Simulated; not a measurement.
# Timings for In8: PBE, PBE0 and more

In8 has 8 atoms, and is taken here with a charge of +1 and with spin multiplicity 2. A run at the PBE0-D4/def2-SVP level (208 basis functions) finished in 80 s, on 4 threads of an Arm Neoverse V1.

Neighbour distances: In–In 2.83 to 3.14 Å. Single points, run with an electronic-structure code. Settings: def2-SVP (208 functions); unrestricted; no search from other starts; core potential. Each one ran with 4 threads of an Arm Neoverse V1.
- PBE-D4 (started from an earlier run): 52 s; energy −1521.19141 hartree
- HF (started from an earlier run): 80 s; energy −1513.62175 hartree
- PBE0-D4: 80 s; energy −1521.14325 hartree

No ratio to PBE-D4 is drawn for PBE0-D4, since the runs differ in settings. ⟨S²⟩ of the unrestricted determinant reaches 1.70, against 0.75 for a pure spin state.

The PBE0-D4 run was launched with `dft run in.yaml --threads 4 --pin off --events-out ev --progress --plain --max-ram 6963MiB`.

Times are wall-clock times, each measured once on a host shared with other jobs, which makes it rough. The program was a development build of December 2026, and later builds may differ in speed. Results belong to these settings; their convergence is not shown here.
